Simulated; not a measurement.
# Timings for GaSiNH6F: r²SCAN and PBE0

GaSiNH6F (SMILES F[SiH2][NH2+][GaH2]) has 10 atoms, and is taken here with a charge of +1 and with spin multiplicity 3, which need not be its ground state. A run at the PBE0/def2-TZVPD level (228 basis functions) finished in 77 s, on 1 thread of an Intel Xeon at 2.5 GHz (Skylake/Cascade Lake). Every run below took under five minutes.

Neighbour distances include: Ga–N 2.16 Å, Si–F 1.66 Å, Si–N 1.81 Å, Ga–H 1.55 Å. Single point, run with an electronic-structure code. Settings: def2-TZVPD (228 functions); unrestricted. PBE0 took 77 s on 1 thread of an Intel Xeon at 2.5 GHz (Skylake/Cascade Lake). Result: energy −2371.70491 hartree.

Another geometry was used too. Neighbour distances include: Ga–N 2.23 Å, Si–F 1.68 Å, Si–N 1.80 Å, Ga–H 1.53 Å. Single point, run with an electronic-structure code. Settings: def2-SVP (108 functions); unrestricted; no search from other starts. r²SCAN-D4 took 14 s on 1 thread of an Intel Xeon at 2.5 GHz (Skylake/Cascade Lake). Result: energy −2371.59679 hartree.

The PBE0/def2-TZVPD run was launched with `dft run input.yaml --threads 1 --pin off --max-ram 2610MiB --events-out events.jsonl --progress --plain --runs-dir runs`.

Times are wall-clock times, each measured once on a host shared with other jobs, which makes it rough. The times of the program are those of a development build of December 2026. Unless noted, its times include a search for a lower state from other starts. Results belong to these settings; their convergence is not shown here.
